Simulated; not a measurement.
# Mg3BeTe4 at 2 levels of theory: results, times and hardware

The system is a crystal of composition Mg3BeTe4. A run at the r²SCAN level (8 atoms, 6×6×6 k mesh) finished in 38 s, on 1 thread of an Intel Xeon 6975P-C (Granite Rapids). Every run below took under five minutes.

Cell: 8 atoms, space group I-42m, edges of 7.689 Å, angles of 131.6°, 131.6° and 70.9°, 31.16 Å³ per atom. Single points with forces and stress, computed with an electronic-structure code. Settings: a 6×6×6 k mesh; no spin polarisation. Hardware for each run: 1 thread of an Intel Xeon 6975P-C (Granite Rapids).
- PBE (plane waves to 420 eV with PAW; also bands on a path, DOS, Bader charges and populations): 3.4 min; gap 2.41 eV, pressure 0.0 GPa, largest force 0.001 eV/Å
- r²SCAN (plane waves to 500 eV with PAW): 38 s; gap 2.92 eV, pressure −0.6 GPa, largest force 0.095 eV/Å

No ratio is drawn from the two times, since the runs differ in settings.

The r²SCAN run was launched with `dft run input.yaml --threads 1 --pin off --max-ram 2560MiB --backend cpu --events-out ev --progress --plain --runs-dir out`.

Each time is the wall time of a single run on a host shared with other jobs, which makes it rough. The times of the program are those of a development build of December 2026. Gaps are read on the k mesh, which can miss the band edges. The results hold for the settings shown, and need not be converged.
